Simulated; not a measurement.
# The cost of calculations on AlNH5OF

AlNH5OF has 9 atoms, and is taken here as neutral and with spin multiplicity 1. A geometry optimisation at the B3LYP/cc-pVDZ level (85 basis functions) needed 51 s, on 2 threads of an Arm Neoverse V1.

Neighbour distances at the start include: Al–O 1.77 Å, Al–N 1.78 Å, Al–H 1.58 Å, F–H 0.93 Å. No bond of normal length joins AlNH4O and HF, which come within 2.20 Å. Geometry optimisation, run with an electronic-structure code. Settings: cc-pVDZ (85 functions). B3LYP took 51 s on 2 threads of an Arm Neoverse V1. Result: energy −475.41356 hartree, dipole 3.10 D.

Neighbour distances at the start include: Al–O 1.70 Å, Al–N 1.76 Å, Al–H 1.57 Å, F–H 0.94 Å. No bond of normal length joins AlNH4O and HF, which come within 1.86 Å. Geometry optimisation, run with an electronic-structure code. Settings: def2-SVP (85 functions). LDA took 34 s on 2 threads of an Arm Neoverse V1. Result: energy −472.41405 hartree, dipole 2.64 D.

The B3LYP/cc-pVDZ run was launched with `dft run input.yaml --threads 2 --pin off --max-ram 3072MiB --backend cpu --events-out ev --progress --plain --runs-dir out`.

Times are wall-clock times, each measured once on a shared host, where other jobs can slow it. The times of the program are those of a development build of December 2026. Unless noted, its times include a search for a lower state from other starts. Results belong to these settings; their convergence is not shown here.
